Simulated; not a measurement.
C4H15NO4Si at 8 levels of theory: results, times and hardware

C4H15NO4Si has 25 atoms, and is taken here as neutral and with spin multiplicity 1. A run at the CCSD(T)/def2-TZVPP level needed 72 s, on one NVIDIA H100 GPU and 4 threads of an AMD EPYC 7R13 (Zen 3). Every run below took under five minutes.

Neighbour distances include: Si–O 1.65 to 2.05 Å, Si–N 1.86 Å, C–O 1.39 to 1.40 Å, N–H 1.02 to 1.22 Å. The geometry comes from a search for a transition state. Single points, run with an electronic-structure code. Settings: def2-TZVPP. Each run used one NVIDIA H100 GPU and 4 threads of an AMD EPYC 7R13 (Zen 3).

Method     Energy (hartree)  Dipole (D)  Wall time  Notes
PBE-D4     −806.18948        1.85        15 s       also forces
r²SCAN-D4  −806.63753        1.89        5.8 s      also forces
B3LYP-D4   −806.99712        1.89        8.0 s      also forces
PBE0-D4    −806.24302        1.89        8.5 s      also forces
ωB97M-V    −806.70993        1.88        15 s       also forces
B2PLYP     −806.41995        –           13 s
MP2        −805.37999        –           4.8 s
CCSD(T)    −805.52468        –           72 s

No ratio to PBE-D4 is drawn for the higher levels, because of different settings or a GPU on a shared host.

Each time is the wall time of a single run on a host shared with other jobs, which makes it rough. Other jobs may have used the GPU too. The program was a development build of December 2026, and later builds may differ in speed. Unless noted, its times include a search for a lower state from other starts. The results hold for the settings shown, and need not be converged.
